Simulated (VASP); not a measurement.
# HoCu2Si2 at 2 levels of theory: results, times and hardware

The system is a crystal of composition HoCu2Si2. A run at the r²SCAN level (5 atoms, 6×6×6 k mesh) needed 38 min in VASP, with 1 MPI rank on an Intel Xeon.

Cell: 5 atoms, space group I4/mmm, edges of 5.725 Å, angles of 139.4°, 139.4° and 58.7°, 15.73 Å³ per atom. Single point with forces, stress, populations and fields on a grid, run with VASP 6.6.1. Settings: plane waves to 600 eV with PAW (Cu, Ho, Si); a 3×3×3 k mesh; spin-polarised. PBE took 5.1 min with 1 MPI rank on an Intel Xeon Platinum 8375C (Ice Lake). Result: no gap, pressure 1.5 GPa, largest force 0.292 eV/Å, net moment 3.81 μB.

Another cell: 5 atoms, space group I4/mmm, edges of 4.046, 4.046 and 5.628 Å, angles of 68.9°, 68.9° and 90°, 15.87 Å³ per atom. Single point with forces and stress, computed with VASP 6.6.1. Settings: plane waves to 800 eV with PAW (Cu, Ho, Si); a 6×6×6 k mesh; no spin polarisation. r²SCAN took 38 min with 1 MPI rank on an Intel Xeon. Result: no gap, pressure −0.4 GPa, largest force 1.582 eV/Å.

The forces show that the atoms are well away from equilibrium. The time of r²SCAN includes a first step with PBE, which took 24 min.

Each step of the r²SCAN run was launched with `mpirun -np 1 vasp_std > vasp.out`.

Each time is the wall time of a single run on a host shared with other jobs, which makes it rough. The 3×3×3 mesh is coarse, and a denser one would cost more. Some runs may not have reached the lowest state. The results hold for the settings shown, and need not be converged.
